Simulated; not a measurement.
Timings for C5H9AlO: MP2 and CCSD(T)

C5H9AlO has 16 atoms, and is taken here as neutral and with spin multiplicity 1. A run at the CCSD(T)/def2-SVP level (147 basis functions) finished in 86 s, on 2 threads of an Intel Xeon at 2.5 GHz (Skylake/Cascade Lake). Every run below took under five minutes.

Neighbour distances include: Al–O 1.73 Å, Al–C 2.01 to 2.44 Å, C–O 1.33 Å, C–C 1.34 to 1.46 Å. Single points, run with an electronic-structure code. Each one ran with 2 threads of an Intel Xeon at 2.5 GHz (Skylake/Cascade Lake).

Method   Basis                       Energy (hartree)  Correlation energy (hartree)  Wall time  Notes
MP2      def2-TZVPP (354 functions)  −512.60716        −1.13941                      42 s       11 frozen orbitals
CCSD(T)  def2-SVP (147 functions)    −512.09981        −1.02494                      86 s       11 frozen orbitals

No ratio is drawn from the two times, since the runs differ in settings.

The CCSD(T)/def2-SVP run was launched with:
    dft run input.yaml --threads 2 --pin off --max-ram 5220MiB --events-out events.jsonl --progress --plain --runs-dir runs

Each time is the wall time of a single run on a host shared with other jobs, which makes it rough. The times of the program are those of a development build of December 2026. Unless noted, its times include a search for a lower state from other starts. The results hold for the settings shown, and need not be converged.
